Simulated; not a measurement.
# MgSiNH4 at 6 levels of theory: results, times and hardware

MgSiNH4 has 7 atoms, and is taken here with a charge of −1 and with spin multiplicity 1. A run at the CCSD(T)/def2-TZVPPD level (188 basis functions) needed 58 s, on 2 threads of an Arm Neoverse V1. Every run below took under a minute.

Neighbour distances: Mg–Si 2.57 Å, Mg–N 1.95 Å, Si–H 1.55 Å, N–H 1.01 Å. Single points, computed with an electronic-structure code. Settings: def2-TZVPPD (188 functions). Hardware for each run: 2 threads of an Arm Neoverse V1.
- PBE-D4: 2.0 s; energy −546.44931 hartree
- r²SCAN-D4: 4.0 s; energy −546.69830 hartree
- B3LYP-D4: 3.1 s; energy −546.84284 hartree
- PBE0-D4: 2.7 s; energy −546.49356 hartree, HOMO–LUMO gap 3.14 eV
- ωB97M-V: 11 s; energy −546.71950 hartree
- CCSD(T) (7 frozen orbitals): 58 s; energy −545.97135 hartree, correlation energy −0.63218 hartree

With matching settings and hardware, r²SCAN-D4 took about 2.0 times as long as PBE-D4, ωB97M-V about 5.5 times and CCSD(T) about 29 times.

The CCSD(T) run was launched with `dft run in.yaml --threads 2 --pin off --events-out ev --progress --plain --max-ram 4352MiB`.

Each time is the wall time of a single run on a host shared with other jobs, which makes it rough. The times of the program are those of a development build of December 2026. Unless noted, its times include a search for a lower state from other starts. Results belong to these settings; their convergence is not shown here.
